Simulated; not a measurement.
# What PBEsol and PBE0 cost for WH2O3ClF

WH2O3ClF has 8 atoms, and is taken here with a charge of +1 and with spin multiplicity 2. A run at the PBE0/def2-SVPD level (170 basis functions) took 16 s, on 2 threads of an AMD EPYC 9B45 (Zen 5). Every run below took under a minute.

Neighbour distances: W–Cl 2.31 Å, W–F 1.88 Å, W–O 1.68 to 1.90 Å, O–H 0.96 to 0.97 Å. Single point, computed with an electronic-structure code. Settings: def2-SVPD (170 functions); unrestricted; core potential. PBE0 took 16 s on 2 threads of an AMD EPYC 9B45 (Zen 5). Result: energy −852.95076 hartree.

Another geometry was used too. Neighbour distances: W–Cl 2.35 Å, W–F 1.89 Å, W–O 1.69 to 1.89 Å, O–H 0.94 to 0.97 Å. The geometry need not be a minimum. Single point with forces, computed with an electronic-structure code. Settings: def2-SVPD (170 functions); unrestricted; no search from other starts; core potential. PBEsol-D3(BJ) took 6.5 s on 4 threads of an Intel Xeon 6975P-C (Granite Rapids). Result: energy −851.21692 hartree.

The PBE0 run was launched with `dft run input.yaml --threads 2 --pin off --max-ram 5220MiB --events-out events.jsonl --progress --plain --runs-dir runs`.

Each time is the wall time of a single run on a shared host, where other jobs can slow it. The times of the program are those of a development build of December 2026. Unless noted, its times include a search for a lower state from other starts. The results hold for the settings shown, and need not be converged.
